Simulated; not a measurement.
# C6H4ClNO: results and run times by method

C6H4ClNO (SMILES N#CC1=C(Cl)C(=O)CC1) has 13 atoms, and is taken here as neutral and with spin multiplicity 3, which need not be its ground state. A run at the PBE0/def2-SVPD level (222 basis functions) finished in 16 s, on 4 threads of an Arm Neoverse V1.

Neighbour distances include: C–Cl 1.71 Å, C–O 1.20 Å, C–N 1.16 Å, C–C 1.36 to 1.54 Å. Single point, run with an electronic-structure code. Settings: def2-SVPD (222 functions); unrestricted. PBE0 took 16 s on 4 threads of an Arm Neoverse V1. Result: energy −820.13322 hartree.

Another geometry was used too. Neighbour distances include: C–Cl 1.70 Å, C–O 1.20 Å, C–N 1.15 Å, C–C 1.35 to 1.53 Å. Single point, computed with an electronic-structure code. Settings: def2-SVP (150 functions); unrestricted; no search from other starts. r²SCAN-D4 took 7.2 s on 4 threads of an Arm Neoverse V1. Result: energy −820.44592 hartree.

The PBE0/def2-SVPD run was launched with `dft run input.yaml --threads 4 --pin off --max-ram 7830MiB --events-out events.jsonl --progress --plain --runs-dir runs`.

Each time is the wall time of a single run on a host shared with other jobs, which makes it rough. The program was a development build of December 2026, and later builds may differ in speed. Unless noted, its times include a search for a lower state from other starts. The results hold for the settings shown, and need not be converged.
